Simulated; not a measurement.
# What HF and r²SCAN cost for CHAlOS

CHAlOS (SMILES [O]1[CH]2[S][Al]12) has 5 atoms, and is taken here as neutral and with spin multiplicity 3, which need not be its ground state. A run at the r²SCAN-D4/def2-SVP level (69 basis functions) took 4.2 s, on 1 thread of an Arm Neoverse V1. Every run below took under ten seconds.

Neighbour distances include: Al–S 2.30 Å, C–S 1.74 Å, Al–O 1.71 Å, Al–C 2.32 Å. Single points, computed with an electronic-structure code. Settings: unrestricted. Hardware for each run: 1 thread of an Arm Neoverse V1.
- r²SCAN-D4 (def2-SVP, 69 functions; no search from other starts): 4.2 s; energy −754.12819 hartree
- HF (STO-3G, 29 functions): 0.28 s; energy −743.98394 hartree

No cost ratio is given, since the runs differ in settings.

The r²SCAN-D4/def2-SVP run was launched with `dft run input.yaml --threads 1 --pin off --max-ram 2610MiB --events-out events.jsonl --progress --plain --runs-dir runs`.

Times are wall-clock times, each measured once on a host shared with other jobs, which makes it rough. The times of the program are those of a development build of December 2026. Unless noted, its times include a search for a lower state from other starts. The results hold for the settings shown, and need not be converged.
